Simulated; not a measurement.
# What PBE and HSE06 cost for LiCl

The system is a crystal of composition LiCl. A run at the HSE06 level (6 atoms, 6×6×6 k mesh) took 2.3 min, on 1 thread of an Intel Xeon 6975P-C (Granite Rapids). Every run below took under five minutes.

Cell: 6 atoms, space group R-3m, edges of 9.284 Å, angles of 22.4°, 17.06 Å³ per atom. Single points with forces, stress, DOS and populations, computed with an electronic-structure code. Settings: plane waves to 420 eV with PAW; a 6×6×6 k mesh; no spin polarisation. Each run used 1 thread of an Intel Xeon 6975P-C (Granite Rapids).

| Method | Gap (eV) | Pressure (GPa) | Wall time | Notes |
| --- | --- | --- | --- | --- |
| PBE | 6.21 | 0.0 | 27 s | also bands on a path, Bader charges and fields on a grid |
| HSE06 | 7.60 | −0.7 | 2.3 min |  |

No cost ratio is given, since the runs differ in settings. The gap is 1.39 eV wider with HSE06 than with PBE.

The HSE06 run was launched with `dft run input.yaml --threads 1 --pin off --max-ram 2560MiB --backend cpu --events-out ev --progress --plain --runs-dir out`.

Times are wall-clock times, each measured once on a host shared with other jobs, which makes it rough. The times of the program are those of a development build of December 2026. Gaps are read on the k mesh, which can miss the band edges. The results hold for the settings shown, and need not be converged.
